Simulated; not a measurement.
# What PBE and RPA@PBE cost for C56H30

C56H30 (SMILES C#Cc1ccc(C#Cc2ccc(C#Cc3ccc(C#Cc4ccc(C#Cc5ccc(C#Cc6ccc(C#Cc7ccccc7)cc6)cc5)cc4)cc3)cc2)cc1) has 86 atoms, and is taken here as neutral and with spin multiplicity 1. A run at the RPA@PBE/def2-SVP level (934 basis functions) finished in 29 s, on one NVIDIA H100 GPU and 4 threads of an AMD EPYC 7R13 (Zen 3), building on an earlier run.

Neighbour distances: C–C 1.23 to 1.43 Å, C–H 1.08 to 1.10 Å. Single points, computed with an electronic-structure code. Settings: no search from other starts. Each one ran with one NVIDIA H100 GPU and 4 threads of an AMD EPYC 7R13 (Zen 3).

| Method | Basis | Energy (hartree) | Correlation energy (hartree) | HOMO–LUMO gap (eV) | Dipole (D) | Wall time | Notes |
| --- | --- | --- | --- | --- | --- | --- | --- |
| PBE-D4 | def2-SVP (934 functions) | −2147.54940 | – | 1.77 | 1.27 | 7.5 s | density fitting; started from an earlier run; also forces |
| r²SCAN-D4 | def2-SVP (934 functions) | −2148.89669 | – | 1.92 | – | 7.0 s | density fitting; started from an earlier run |
| HF | 6-31G (564 functions) | −2137.00596 | – | 7.69 | – | 4.7 s | density fitting |
| PBE0-D4 | def2-SVP (934 functions) | −2147.68052 | – | 3.08 | 1.18 | 10 s | density fitting; started from an earlier run; also forces |
| r²SCAN0-D4 | def2-SVP (934 functions) | −2148.62966 | – | 3.17 | – | 9.0 s | density fitting; started from an earlier run |
| r²SCANh-D4 | def2-SVP (934 functions) | −2148.78603 | – | 2.40 | – | 11 s | density fitting; started from an earlier run |
| RPA@PBE | def2-SVP (934 functions) | −2146.68668 | −10.93071 | – | – | 29 s | 56 frozen orbitals; started from an earlier run |

No ratio to PBE-D4/def2-SVP is drawn for the higher levels, because of different settings or a start from an earlier run.

The RPA@PBE/def2-SVP run was launched with `dft run in.yaml --threads 4 --pin off --events-out ev --progress --plain --max-ram 46080MiB --backend cuda --devices 0, --max-vram 37GiB`.

Times are wall-clock times, each measured once on a host shared with other jobs, which makes it rough. Other jobs may have used the GPU too. The program was a development build of December 2026, and later builds may differ in speed. Results belong to these settings; their convergence is not shown here.
